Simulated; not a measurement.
# RbLu: results and run times by method

The system is a crystal of composition RbLu. A run at the r²SCAN level (2 atoms, 5×5×5 k mesh) needed 3.7 s, on 1 thread of an Arm Neoverse V1. Every run below took under a minute.

Starting cell: 2 atoms, space group Pm-3m, edges of 4.327 Å, angles of 90°, 40.51 Å³ per atom. Relaxation of cell and atoms, run with an electronic-structure code. Settings: plane waves to 420 eV with PAW; a 14×14×14 k mesh; no spin polarisation. PBE took 50 s on 1 thread of an Intel Xeon Platinum 8488C (Sapphire Rapids). Result: relaxed volume 46.24 Å³/atom, no gap.

Another cell: 2 atoms, space group Pm-3m, edges of 3.934 Å, angles of 90°, 30.45 Å³ per atom. Single point with forces and stress, computed with an electronic-structure code. Settings: plane waves to 500 eV with PAW; a 5×5×5 k mesh; no spin polarisation. r²SCAN took 3.7 s on 1 thread of an Arm Neoverse V1. Result: no gap, pressure 9.4 GPa.

The r²SCAN run was launched with `dft run input.yaml --threads 1 --pin off --max-ram 2560MiB --backend cpu --events-out ev --progress --plain --runs-dir out`.

Times are wall-clock times, each measured once on a host shared with other jobs, which makes it rough. The times of the program are those of a development build of December 2026. The results hold for the settings shown, and need not be converged.
